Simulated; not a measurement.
# The cost of calculations on C3H10GeO

C3H10GeO (SMILES CO[CH2][GeH2][CH3]) has 15 atoms, and is taken here as neutral and with spin multiplicity 1. A run at the r²SCAN-D4/def2-SVP level (138 basis functions) finished in 1.7 s, on 4 threads of an Arm Neoverse V2. Every run below took under ten seconds.

Neighbour distances: Ge–C 1.96 to 1.98 Å, C–O 1.40 to 1.41 Å, Ge–H 1.50 to 1.51 Å, C–H 1.09 to 1.10 Å. Single points, run with an electronic-structure code. Each run used 4 threads of an Arm Neoverse V2.

| Method | Basis | Energy (hartree) | Wall time | Notes |
| --- | --- | --- | --- | --- |
| r²SCAN-D4 | def2-SVP (138 functions) | −2272.00857 | 1.7 s | no search from other starts |
| HF | STO-3G (48 functions) | −2243.66372 | 0.16 s |  |

No cost ratio is given, since the runs differ in settings.

The r²SCAN-D4/def2-SVP run was launched with `dft run input.yaml --threads 4 --pin off --max-ram 7830MiB --events-out events.jsonl --progress --plain --runs-dir runs`.

Times are wall-clock times, each measured once on a shared host, where other jobs can slow it. The program was a development build of December 2026, and later builds may differ in speed. Unless noted, its times include a search for a lower state from other starts. The results hold for the settings shown, and need not be converged.
